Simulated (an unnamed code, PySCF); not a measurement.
# What LDA and CCSD(T) cost for C6H12

C6H12 (SMILES C=C(C)C(C)C) has 18 atoms, and is taken here as neutral and with spin multiplicity 1. A run at the CCSD(T)/def2-TZVPP level (354 basis functions) finished in 28 s in the unnamed code, on one NVIDIA H100 GPU and 2 threads of an AMD EPYC 7R13 (Zen 3).

Neighbour distances: C–C 1.33 to 1.53 Å, C–H 1.08 to 1.10 Å. Single points, run with the unnamed code.

| Method | Basis | Energy (hartree) | Correlation energy (hartree) | HOMO–LUMO gap (eV) | Dipole (D) | Wall time | Hardware | Notes |
| --- | --- | --- | --- | --- | --- | --- | --- | --- |
| LDA | def2-TZVPP (354 functions) | −233.68509 | – | 5.41 | – | 13 s | 1 × NVIDIA H100 + 2 threads, AMD EPYC 7R13 (Zen 3) |  |
| revPBE-D4 | def2-TZVPP (354 functions) | −235.90397 | – | 5.48 | – | 14 s | 1 × NVIDIA H100 + 2 threads, AMD EPYC 7R13 (Zen 3) |  |
| B97M-V | def2-TZVPP (354 functions) | −235.94638 | – | 5.97 | – | 15 s | 1 × NVIDIA H100 + 2 threads, AMD EPYC 7R13 (Zen 3) |  |
| r²SCAN-D4 | def2-TZVPP (354 functions) | −235.78714 | – | 5.90 | 0.56 | 15 s | 1 × NVIDIA H100 + 2 threads, AMD EPYC 7R13 (Zen 3) | also forces |
| HF | def2-mTZVPP (174 functions) | −234.25058 | – | – | – | 2.3 s | 2 threads, AMD EPYC 7R13 (Zen 3) |  |
| HSE06-D4 | def2-TZVPP (354 functions) | −235.63443 | – | 6.82 | – | 11 s | 1 × NVIDIA H100 + 2 threads, AMD EPYC 7R13 (Zen 3) |  |
| PBE0-D4 | def2-TZVPP (354 functions) | −235.65057 | – | 7.60 | – | 13 s | 1 × NVIDIA H100 + 2 threads, AMD EPYC 7R13 (Zen 3) |  |
| ωB97X-V | def2-TZVPP (354 functions) | −235.87048 | – | 12.15 | – | 14 s | 1 × NVIDIA H100 + 2 threads, AMD EPYC 7R13 (Zen 3) |  |
| PBE-QIDH | def2-TZVPP (354 functions) | −235.60861 | – | – | – | 14 s | 1 × NVIDIA H100 + 2 threads, AMD EPYC 7R13 (Zen 3) | 6 frozen orbitals |
| MP2 | def2-QZVPP (702 functions) | −235.37808 | −1.10068 | – | – | 21 s | 1 × NVIDIA H100 + 2 threads, AMD EPYC 7R13 (Zen 3) | 6 frozen orbitals |
| RPA@PBE | def2-TZVPP (354 functions) | −235.95448 | −1.74324 | – | – | 16 s | 1 × NVIDIA H100 + 2 threads, AMD EPYC 7R13 (Zen 3) | 6 frozen orbitals |
| CCSD(T) | def2-TZVPP (354 functions) | −235.41089 | −1.14442 | – | – | 28 s | 1 × NVIDIA H100 + 2 threads, AMD EPYC 7R13 (Zen 3) | 6 frozen orbitals |

No ratio to LDA/def2-TZVPP is drawn for the higher levels, because of different settings or a GPU on a shared host. A busy host probably lengthened several of these runs.

Another geometry was used too. Neighbour distances: C–C 1.34 to 1.53 Å, C–H 1.09 to 1.10 Å. NMR calculations, computed with PySCF 2.14.0 (with in-house routines). Settings: pcSseg-1 (162 functions); density fitting. Hardware for each run: 1 thread of an Arm Neoverse V2.

| Method | Mean C shielding (ppm) | Mean H shielding (ppm) | HOMO–LUMO gap (eV) | Notes |
| --- | --- | --- | --- | --- |
| KT2 | 122.2 | 29.23 | 5.48 |  |
| PBE0 | 120.7 | 29.33 | 7.61 | also field gradients |

The CCSD(T)/def2-TZVPP run was launched with `dft run in.yaml --threads 2 --pin off --events-out ev --progress --plain --max-ram 32768MiB --backend cuda --devices 0, --max-vram 18GiB`.

Each time is the wall time of a single run on a host shared with other jobs, which makes it rough. Other jobs may have used the GPU too. The times of the unnamed code are those of a development build of December 2026. Unless noted, its times include a search for a lower state from other starts. The results hold for the settings shown, and need not be converged.
